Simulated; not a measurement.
# The cost of calculations on La8Al8SeO23

The system is a supercell of composition La8Al8SeO23. A run at the HSE06 level (40 atoms, 1×1×1 shifted k mesh) took 89 s, on 7 threads of an Arm Neoverse V2.

Cell: 40 atoms, edges of 7.544 Å, angles of 90°, 10.73 Å³ per atom. Single points with forces, populations and analysis of states, run with an electronic-structure code. Settings: a 1×1×1 shifted k mesh; no spin polarisation; symmetry off. Each one ran with 7 threads of an Arm Neoverse V2.

| Method | Basis | Gap (eV) | Largest force (eV/Å) | Wall time |
| --- | --- | --- | --- | --- |
| r²SCAN | PAW, 500 eV | 4.28 | 0.215 | 13 s |
| HSE06 | PAW, 420 eV | 5.22 | 0.131 | 89 s |

No ratio is drawn from the two times, since the runs differ in settings.

The HSE06 run was launched with `dft run in.yaml --threads 7 --pin off --max-ram 13300MiB --runs-dir r --events-out ev --progress --plain`.

Each time is the wall time of a single run on a host shared with other jobs, which makes it rough. The program was a development build of December 2026, and later builds may differ in speed. Gaps lie between the cell's highest filled and lowest empty level on the k mesh. The 1×1×1 mesh is coarse, and a denser one would cost more. The results hold for the settings shown, and need not be converged.
